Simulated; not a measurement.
C2H7AlBBr at 11 levels of theory: results, times and hardware

C2H7AlBBr has 12 atoms, and is taken here as neutral and with spin multiplicity 1. A run at the CCSD(T)/def2-TZVPP level (281 basis functions) took 5.7 min, on 4 threads of an Arm Neoverse V1.

Neighbour distances include: C–Br 1.97 Å, Al–C 2.12 Å, Al–B 2.21 Å, C–C 1.49 Å. Single points, run with an electronic-structure code. Each one ran with 4 threads of an Arm Neoverse V1.

Method     Basis                       Energy (hartree)  Correlation energy (hartree)  HOMO–LUMO gap (eV)  Dipole (D)  Wall time  Notes
BLYP-D4    def2-TZVPP (281 functions)  −2921.85871       –                             3.56                –           3.2 s
revPBE-D4  def2-TZVPP (281 functions)  −2921.59783       –                             3.60                –           2.9 s
B97M-V     def2-TZVPP (281 functions)  −2921.37642       –                             4.10                –           15 s
r²SCAN-D4  def2-TZVPP (281 functions)  −2921.76761       –                             4.02                1.83        7.5 s      also forces
BHLYP-D4   def2-TZVPP (281 functions)  −2921.81447       –                             7.43                –           4.8 s
HSE06-D4   def2-TZVPP (281 functions)  −2921.32520       –                             4.77                –           5.5 s
PBE0-D4    def2-TZVPP (281 functions)  −2921.33451       –                             5.54                –           4.7 s
B2PLYP     def2-TZVPP (281 functions)  −2921.26849       –                             –                   –           8.5 s      17 frozen orbitals
MP2        def2-QZVPP (540 functions)  −2920.07072       −1.16877                      –                   –           38 s       17 frozen orbitals
RPA@PBE    def2-TZVPP (281 functions)  −2920.15062       −1.37000                      –                   –           7.5 s      17 frozen orbitals
CCSD(T)    def2-TZVPP (281 functions)  −2919.74073       −0.90038                      –                   –           5.7 min    17 frozen orbitals

On like hardware and at like settings, B2PLYP/def2-TZVPP took about 2.7 times as long as BLYP-D4/def2-TZVPP, RPA@PBE/def2-TZVPP about 2.4 times and CCSD(T)/def2-TZVPP about 110 times. No ratio to BLYP-D4/def2-TZVPP is drawn for r²SCAN-D4/def2-TZVPP or MP2/def2-QZVPP, since the runs differ in settings.

The CCSD(T)/def2-TZVPP run was launched with:
    dft run in.yaml --threads 4 --pin off --events-out ev --progress --plain --max-ram 10444MiB

Times are wall-clock times, each measured once on a host shared with other jobs, which makes it rough. The times of the program are those of a development build of December 2026. Unless noted, its times include a search for a lower state from other starts. The results hold for the settings shown, and need not be converged.
